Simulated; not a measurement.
Nb3Te5 at 3 levels of theory: results, times and hardware

Nb3Te5 has 8 atoms, and is taken here with a charge of +1 and with spin multiplicity 3, which need not be its ground state. A run at the PBE0-D4/def2-SVP level (223 basis functions) needed 89 s, on 4 threads of an Intel Xeon at 2.5 GHz. Every run below took under five minutes.

Neighbour distances: Te–Te 2.82 to 2.85 Å, Nb–Te 2.70 to 3.14 Å, Nb–Nb 2.41 to 2.69 Å. Single points, run with an electronic-structure code. Settings: def2-SVP (223 functions); unrestricted; no search from other starts; core potential. Each run used 4 threads of an Intel Xeon at 2.5 GHz.

Method     Energy (hartree)  Wall time  Notes
PBE-D4     −1511.15231       68 s       started from an earlier run
r²SCAN-D4  −1511.68758       92 s       started from an earlier run
PBE0-D4    −1511.09392       89 s

No ratio to PBE-D4 is drawn for r²SCAN-D4 or PBE0-D4, because of different settings or a start from an earlier run.

The PBE0-D4 run was launched with:
    dft run in.yaml --threads 4 --pin off --events-out ev --progress --plain --max-ram 6963MiB

Each time is the wall time of a single run on a shared host, where other jobs can slow it. The program was a development build of December 2026, and later builds may differ in speed. The results hold for the settings shown, and need not be converged.
